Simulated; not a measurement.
# Ba7Sn8O24: results and run times by method

The system is a supercell of composition Ba7Sn8O24 with a charge of −2 per cell. A run at the HSE06 level (39 atoms, 1×1×1 shifted k mesh) took 23 s, on one NVIDIA H100 GPU and 2 threads of an AMD EPYC 7R13 (Zen 3). Every run below took under a minute.

Cell: 39 atoms, edges of 8.352 Å, angles of 90°, 14.94 Å³ per atom. Single points with forces, computed with an electronic-structure code. Settings: no spin polarisation. Each one ran with one NVIDIA H100 GPU and 2 threads of an AMD EPYC 7R13 (Zen 3).

| Method | Basis | k mesh | Gap (eV) | Largest force (eV/Å) | Wall time |
| --- | --- | --- | --- | --- | --- |
| LDA | PAW (an earlier set), 420 eV | 1×1×1 shifted | 1.92 | 0.116 | 7.0 s |
| PBE | PAW (an earlier set), 420 eV | 2×2×2 shifted | 2.07 | 0.034 | 7.4 s |
| r²SCAN | PAW (an earlier set), 500 eV | 1×1×1 shifted | 2.70 | 0.081 | 5.5 s |
| HSE06 | PAW (an earlier set), 420 eV | 1×1×1 shifted | 3.67 | 0.105 | 23 s |

No ratio to PBE is drawn for r²SCAN or HSE06, since the runs differ in settings. The gap is 1.75 eV wider with HSE06 than with LDA.

Each time is the wall time of a single run on a shared host, where other jobs can slow it. Other jobs may have used the GPU too. The program was a development build of December 2026, and later builds may differ in speed. Gaps lie between the cell's highest filled and lowest empty level on the k mesh. The 1×1×1 mesh is coarse, and a denser one would cost more. Results belong to these settings; their convergence is not shown here.
